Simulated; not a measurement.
# What PBE and CCSD(T) cost for LiSiH3Se

LiSiH3Se has 6 atoms, and is taken here as neutral and with spin multiplicity 1. A run at the CCSD(T)/def2-TZVPP level (151 basis functions) finished in 37 s, on 2 threads of an Arm Neoverse V1. Every run below took under a minute.

Neighbour distances: Si–Se 2.20 Å, Li–Se 2.67 Å, Se–H 1.51 Å, Li–H 1.61 Å. Single points, computed with an electronic-structure code. Settings: def2-TZVPP (151 functions). Hardware for each run: 2 threads of an Arm Neoverse V1.

| Method | Energy (hartree) | Correlation energy (hartree) | HOMO–LUMO gap (eV) | Wall time | Notes |
| --- | --- | --- | --- | --- | --- |
| PBE-D4 | −2699.68539 | – | – | 2.8 s |  |
| r²SCAN-D4 | −2700.16439 | – | – | 6.5 s |  |
| B3LYP-D4 | −2700.28759 | – | – | 2.9 s |  |
| PBE0-D4 | −2699.78442 | – | 2.18 | 2.9 s |  |
| ωB97M-V | −2700.03311 | – | – | 12 s |  |
| CCSD(T) | −2698.30542 | −0.50996 | – | 37 s | 14 frozen orbitals |

At the same numerical settings on the same kind of machine, r²SCAN-D4 took about 2.4 times as long as PBE-D4, ωB97M-V about 4.4 times and CCSD(T) about 13 times.

The CCSD(T) run was launched with `dft run in.yaml --threads 2 --pin off --events-out ev --progress --plain --max-ram 4352MiB`.

Times are wall-clock times, each measured once on a shared host, where other jobs can slow it. The times of the program are those of a development build of December 2026. Unless noted, its times include a search for a lower state from other starts. Results belong to these settings; their convergence is not shown here.
